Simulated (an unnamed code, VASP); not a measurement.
# How long does HSE06 take for SnS2?

The system is a slab of composition SnS2. A run at the HSE06 level (3 atoms, 6×6×1 k mesh) finished in 67 s in the unnamed code, on 4 threads of an Arm Neoverse V1.

Cell: 3 atoms, edges of 3.671, 3.671 and 29.688 Å, angles of 90°, 90° and 120°. Single points with forces and stress, computed with the unnamed code. Settings: no spin polarisation.

| Method | Basis | k mesh | Gap (eV) | Largest force (eV/Å) | Wall time | Hardware | Notes |
| --- | --- | --- | --- | --- | --- | --- | --- |
| PBE | PAW, 420 eV | 6×6×1 | 1.64 | 0.288 | 1.6 s | 4 threads, Arm Neoverse V1 | also fields on a grid |
| r²SCAN | PAW, 500 eV | 12×12×1 | 1.97 | 0.003 | 15 s | 2 threads, Arm Neoverse V1 | also bands on a path |
| HSE06 | PAW, 420 eV | 6×6×1 | 2.47 | 0.182 | 67 s | 4 threads, Arm Neoverse V1 | also fields on a grid |
| HSE06 | PAW, 420 eV | 6×6×1 | 2.47 | 0.182 | 89 s | 1 × NVIDIA H100 + 2 threads, AMD EPYC 7R13 (Zen 3) | also bands on a path and fields on a grid |

At the same numerical settings on the same kind of machine, HSE06 (CPU) took about 41 times as long as PBE. No ratio to PBE is drawn for r²SCAN or HSE06 (GPU), since the runs differ in hardware and settings. From PBE to HSE06 (CPU) the gap goes from 1.64 to 2.47 eV.

Another structure of this composition: 3 atoms, edges of 3.582, 3.582 and 30.127 Å, angles of 90°, 90° and 120°. Single points with forces and stress, run with VASP 6.6.1. Settings: a 6×6×1 k mesh; no spin polarisation.

| Method | Basis | Gap (eV) | Largest force (eV/Å) | Hardware | Notes |
| --- | --- | --- | --- | --- | --- |
| PBE | PAW (S, Sn_d), 400 eV | 0.83 | 0.268 | 1 MPI rank, AMD EPYC (Zen 5) |  |
| r²SCAN | PAW (S, Sn_d), 440 eV | 1.11 | 0.003 | 1 MPI rank, AMD EPYC (Zen 5) |  |
| HSE06 | PAW (S, Sn_d), 400 eV | 1.57 | 0.250 | 1 MPI rank, AMD EPYC (Zen 3) | also fields on a grid |

From PBE to HSE06 the gap goes from 0.83 to 1.57 eV.

Another structure of this composition, at the start: 3 atoms, edges of 3.613, 3.613 and 30.127 Å, angles of 90°, 90° and 120°. Relaxations of the atoms and part of the cell, run with the unnamed code. Settings: a 12×12×1 k mesh; no spin polarisation. Hardware for each run: one NVIDIA H100 GPU and 2 threads of an AMD EPYC 7R13 (Zen 3).

| Method | Basis | Gap (eV) | Wall time |
| --- | --- | --- | --- |
| LDA | PAW, 420 eV | 0.66 | 23 s |
| r²SCAN | PAW, 500 eV | 1.11 | 9.4 s |

No ratio is drawn from the two times, since the runs differ in settings. A busy host probably lengthened the run of r²SCAN.

Starting cell: 3 atoms, edges of 3.582, 3.582 and 30.127 Å, angles of 90°, 90° and 120°. Relaxation of the atoms and part of the cell, run with the unnamed code. Settings: plane waves to 420 eV with PAW; a 6×6×1 k mesh; no spin polarisation. HSE06 took 2.7 min on one NVIDIA H100 GPU and 2 threads of an AMD EPYC 7R13 (Zen 3). Result: gap 1.63 eV.

The HSE06 (unnamed code, single point, CPU) run was launched with `dft run input.yaml --threads 4 --pin off --max-ram 4608MiB --backend cpu --events-out ev --progress --plain --runs-dir out`.

Each time is the wall time of a single run on a host shared with other jobs, which makes it rough. Other jobs may have used the GPU too. The unnamed code was a development build of December 2026, and later builds may differ in speed. Gaps lie between the cell's highest filled and lowest empty level on the k mesh. The results hold for the settings shown, and need not be converged.
